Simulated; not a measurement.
# How long does CCSD(T) take for SiH2O3?

SiH2O3 has 6 atoms, and is taken here as neutral and with spin multiplicity 1. A run at the CCSD(T)/def2-TZVPP level (163 basis functions) took 44 s, on 2 threads of an Intel Xeon Platinum 8259CL (Cascade Lake). Every run below took under a minute.

Neighbour distances: Si–O 1.51 to 1.62 Å, O–H 0.96 Å. Single points, computed with an electronic-structure code. Hardware for each run: 2 threads of an Intel Xeon Platinum 8259CL (Cascade Lake).

| Method | Basis | Energy (hartree) | Correlation energy (hartree) | HOMO–LUMO gap (eV) | Wall time | Notes |
| --- | --- | --- | --- | --- | --- | --- |
| LDA | def2-TZVPP (163 functions) | −513.84298 | – | – | 1.5 s |  |
| PBE-D4 | def2-TZVPP (163 functions) | −516.22185 | – | – | 2.2 s |  |
| B97M-V | def2-TZVPP (163 functions) | −516.45656 | – | – | 7.0 s |  |
| r²SCAN-D4 | def2-TZVPP (163 functions) | −516.46967 | – | – | 4.4 s |  |
| B3LYP-D4 | def2-TZVPP (163 functions) | −516.62666 | – | – | 3.5 s |  |
| PBE0-D4 | def2-TZVPP (163 functions) | −516.23947 | – | 7.37 | 3.6 s |  |
| ωB97M-V | def2-TZVPP (163 functions) | −516.52501 | – | – | 11 s |  |
| B2PLYP | def2-TZVPP (163 functions) | −516.34737 | – | – | 6.0 s | 8 frozen orbitals |
| MP2 | def2-QZVPP (301 functions) | −515.83409 | −0.89273 | – | 18 s | 8 frozen orbitals |
| RPA@PBE | def2-TZVPP (163 functions) | −516.11403 | −1.24792 | – | 5.5 s | 8 frozen orbitals |
| CCSD(T) | def2-TZVPP (163 functions) | −515.77873 | −0.85800 | – | 44 s | 8 frozen orbitals |

On like hardware and at like settings, B2PLYP/def2-TZVPP took about 2.7 times as long as PBE-D4/def2-TZVPP, RPA@PBE/def2-TZVPP about 2.5 times and CCSD(T)/def2-TZVPP about 20 times. No ratio to PBE-D4/def2-TZVPP is drawn for MP2/def2-QZVPP, since the runs differ in settings.

Neighbour distances at the start: Si–O 1.50 to 1.62 Å, O–H 0.95 to 0.96 Å. Geometry optimisations, run with an electronic-structure code.

| Method | Basis | Energy (hartree) | Dipole (D) | Wall time | Hardware |
| --- | --- | --- | --- | --- | --- |
| r²SCAN-D4 | def2-SVP (70 functions) | −516.05677 | 4.19 | 7.4 s | 1 thread, AMD EPYC 9R45 (Zen 5) |
| PBE0-D4 | def2-TZVP (142 functions) | −516.23619 | 4.42 | 20 s | 2 threads, Arm Neoverse V2 |

No cost ratio is given, since the runs differ in hardware and settings.

The CCSD(T)/def2-TZVPP run was launched with `dft run in.yaml --threads 2 --pin off --events-out ev --progress --plain --max-ram 4352MiB`.

Times are wall-clock times, each measured once on a shared host, where other jobs can slow it. The times of the program are those of a development build of December 2026. Unless noted, its times include a search for a lower state from other starts. The results hold for the settings shown, and need not be converged.
